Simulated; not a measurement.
Timings for C2H6O2S: PBE, CCSD(T) and more

C2H6O2S (SMILES COC(O)S) has 11 atoms, and is taken here as neutral and with spin multiplicity 1. A run at the CCSD(T)/def2-TZVPP level (250 basis functions) needed 37 s, on 4 threads of an Intel Xeon 6975P-C (Granite Rapids). Every run below took under a minute.

Neighbour distances include: C–S 1.82 Å, C–O 1.37 to 1.41 Å, S–H 1.34 Å, O–H 0.96 Å. Single points, run with an electronic-structure code. Each one ran with 4 threads of an Intel Xeon 6975P-C (Granite Rapids).

Method     Basis                       Energy (hartree)  Correlation energy (hartree)  HOMO–LUMO gap (eV)  Dipole (D)  Wall time  Notes
PBE-D4     def2-TZVPP (250 functions)  −628.12374        –                             5.36                1.43        1.2 s      also forces
r²SCAN-D4  def2-TZVPP (250 functions)  −628.40436        –                             5.96                1.50        2.0 s      also forces
PBE0-D4    def2-TZVPP (250 functions)  −628.16401        –                             7.66                –           1.5 s
ωB97M-V    def2-TZVPP (250 functions)  −628.44329        –                             11.76               1.47        4.8 s      also forces
ωB97X-V    def2-TZVPP (250 functions)  −628.41923        –                             12.21               –           3.5 s
B2PLYP     def2-TZVPP (250 functions)  −628.25267        –                             –                   –           2.8 s      9 frozen orbitals
MP2        def2-QZVPP (478 functions)  −627.66996        −1.07660                      –                   –           12 s       9 frozen orbitals
CCSD(T)    def2-TZVPP (250 functions)  −627.65199        −1.08078                      –                   –           37 s       9 frozen orbitals

At the same numerical settings on the same kind of machine, r²SCAN-D4/def2-TZVPP took about 1.7 times as long as PBE-D4/def2-TZVPP, and ωB97M-V/def2-TZVPP about 4.0 times. No ratio to PBE-D4/def2-TZVPP is drawn for the other higher levels, since the runs differ in settings.

The CCSD(T)/def2-TZVPP run was launched with:
    dft run in.yaml --threads 4 --pin off --events-out ev --progress --plain --max-ram 10444MiB

Each time is the wall time of a single run on a host shared with other jobs, which makes it rough. The program was a development build of December 2026, and later builds may differ in speed. Unless noted, its times include a search for a lower state from other starts. The results hold for the settings shown, and need not be converged.
